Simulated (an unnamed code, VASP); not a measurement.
# What HSE06 cost for Al30Ge2P32

The system is a supercell of composition Al30Ge2P32. A run at the HSE06 level (64 atoms, 1×1×1 shifted k mesh) took 21 s in the unnamed code, on one NVIDIA GB300 GPU and 8 threads of an Arm Neoverse V2.

Cell: 64 atoms, edges of 10.940 Å, angles of 90°, 20.46 Å³ per atom. Single point with forces, populations and analysis of states, computed with the unnamed code. Settings: plane waves to 420 eV with PAW; a 1×1×1 shifted k mesh; no spin polarisation; symmetry off. HSE06 took 21 s on one NVIDIA GB300 GPU and 8 threads of an Arm Neoverse V2. Result: largest force 0.045 eV/Å.

At one k point in this cell, the results of HSE06 may be off.

Cell: 64 atoms, edges of 10.940 Å, angles of 90°, 20.46 Å³ per atom. Its atoms' positions may differ from those above. Single point with forces and stress, computed with VASP 6.6.1. Settings: plane waves to 410 eV with PAW (Al, Ge_d, P); a 1×1×1 shifted k mesh; no spin polarisation; symmetry off; PBEsol. Result: gap 0.04 eV, pressure 0.0 GPa, largest force 0.332 eV/Å.

The HSE06 run was launched with `dft run in.yaml --threads 8 --pin off --max-ram 118750MiB --runs-dir r --events-out ev --progress --plain --backend cuda --devices 0,`.

Times are wall-clock times, each measured once on a host shared with other jobs, which makes it rough. Other jobs may have used the GPU too. The unnamed code was a development build of December 2026, and later builds may differ in speed. Gaps lie between the cell's highest filled and lowest empty level on the k mesh. The results hold for the settings shown, and need not be converged.
